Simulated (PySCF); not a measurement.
# The cost of calculations on C4H2BClF2

C4H2BClF2 (SMILES FB(F)C1=CC1=CCl) has 10 atoms, and is taken here as neutral and with spin multiplicity 1. An NMR calculation at the PBE0/pcSseg-1 level (153 basis functions) needed 25 s in PySCF, on 1 thread of an Arm Neoverse N1. Every run below took under a minute.

Neighbour distances include: C–Cl 1.74 Å, B–F 1.31 to 1.32 Å, C–C 1.33 to 1.46 Å, B–C 1.54 Å. NMR calculations, computed with PySCF 2.14.0 (with in-house routines). Settings: pcSseg-1 (153 functions); density fitting. Each one ran with 1 thread of an Arm Neoverse N1.
- BLYP: 31 s; mean C shielding 47.3 ppm, mean H shielding 24.26 ppm, HOMO–LUMO gap 1.91 eV
- OPBE: 32 s; mean C shielding 62.4 ppm, mean H shielding 24.04 ppm, HOMO–LUMO gap 1.99 eV
- BHandHLYP: 24 s; mean C shielding 55.2 ppm, mean H shielding 24.19 ppm, HOMO–LUMO gap 5.79 eV
- CAM-B3LYP: 33 s; mean C shielding 52.2 ppm, mean H shielding 24.17 ppm, HOMO–LUMO gap 6.22 eV
- PBE0: 25 s; mean C shielding 56.0 ppm, mean H shielding 24.02 ppm, HOMO–LUMO gap 3.85 eV

With matching settings and hardware, PBE0 took about 0.79 times as long as BLYP. A ratio under one can come from fewer iterations or a quieter host.

Times are wall-clock times, each measured once on a shared host, where other jobs can slow it. The results hold for the settings shown, and need not be converged.
